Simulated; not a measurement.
# Timings for CH4GeN: PBE, CCSD(T) and more

CH4GeN has 7 atoms, and is taken here with a charge of +1 and with spin multiplicity 1. A run at the CCSD(T)/def2-TZVPP level (166 basis functions) took 44 s, on 2 threads of an Arm Neoverse V1.

Neighbour distances: Ge–N 1.71 Å, C–N 1.25 Å, Ge–H 1.51 Å, C–H 1.09 Å. Single points, computed with an electronic-structure code. Settings: def2-TZVPP (166 functions). Each run used 2 threads of an Arm Neoverse V1.

| Method | Energy (hartree) | Correlation energy (hartree) | HOMO–LUMO gap (eV) | Wall time | Notes |
| --- | --- | --- | --- | --- | --- |
| PBE-D4 | −2171.54938 | – | – | 1.6 s |  |
| r²SCAN-D4 | −2171.91302 | – | – | 4.1 s |  |
| B3LYP-D4 | −2172.03607 | – | – | 2.4 s |  |
| PBE0-D4 | −2171.60389 | – | 5.72 | 2.4 s |  |
| ωB97M-V | −2171.81821 | – | – | 7.5 s |  |
| CCSD(T) | −2170.38760 | −0.63426 | – | 44 s | 11 frozen orbitals |

At the same numerical settings on the same kind of machine, r²SCAN-D4 took about 2.5 times as long as PBE-D4, ωB97M-V about 4.6 times and CCSD(T) about 26 times.

The CCSD(T) run was launched with `dft run in.yaml --threads 2 --pin off --events-out ev --progress --plain --max-ram 4352MiB`.

Times are wall-clock times, each measured once on a shared host, where other jobs can slow it. The program was a development build of December 2026, and later builds may differ in speed. Unless noted, its times include a search for a lower state from other starts. The results hold for the settings shown, and need not be converged.
